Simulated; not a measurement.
# B8Bi at 8 levels of theory: results, times and hardware

B8Bi has 9 atoms, and is taken here with a charge of −1 and with spin multiplicity 1. A run at the CCSD(T)/def2-SVPD level (192 basis functions) finished in 1.9 min, on 4 threads of an AMD EPYC 7R43 (Zen 3), building on an earlier run. Every run below took under five minutes.

Neighbour distances: B–Bi 2.17 to 2.50 Å, B–B 1.53 to 1.79 Å. Single points, run with an electronic-structure code. Settings: no search from other starts; core potential; started from an earlier run. Each run used 4 threads of an AMD EPYC 7R43 (Zen 3).

| Method | Basis | Energy (hartree) | Correlation energy (hartree) | HOMO–LUMO gap (eV) | Wall time | Notes |
| --- | --- | --- | --- | --- | --- | --- |
| PBE-D4 | def2-TZVPD (352 functions) | −413.12716 | – | 0.56 | 9.0 s | also forces |
| r²SCAN-D4 | def2-TZVPD (352 functions) | −413.36395 | – | 0.66 | 11 s |  |
| PBE0-D4 | def2-TZVPD (352 functions) | −413.11418 | – | 1.75 | 17 s |  |
| r²SCAN0-D4 | def2-TZVPD (352 functions) | −413.27847 | – | 1.82 | 17 s |  |
| r²SCANh-D4 | def2-TZVPD (352 functions) | −413.32913 | – | 1.12 | 15 s |  |
| PBE-QIDH | def2-TZVPD (352 functions) | −412.82975 | – | – | 25 s | 12 frozen orbitals |
| MP2 | def2-TZVPD (352 functions) | −412.10541 | −1.25842 | – | 23 s | 12 frozen orbitals |
| CCSD(T) | def2-SVPD (192 functions) | −411.55976 | −0.92142 | – | 1.9 min | 12 frozen orbitals |

No ratio to PBE-D4/def2-TZVPD is drawn for the higher levels, since the runs differ in settings.

The CCSD(T)/def2-SVPD run was launched with `dft run in.yaml --threads 4 --pin off --events-out ev --progress --plain --max-ram 4787MiB`.

Each time is the wall time of a single run on a shared host, where other jobs can slow it. The program was a development build of December 2026, and later builds may differ in speed. The results hold for the settings shown, and need not be converged.
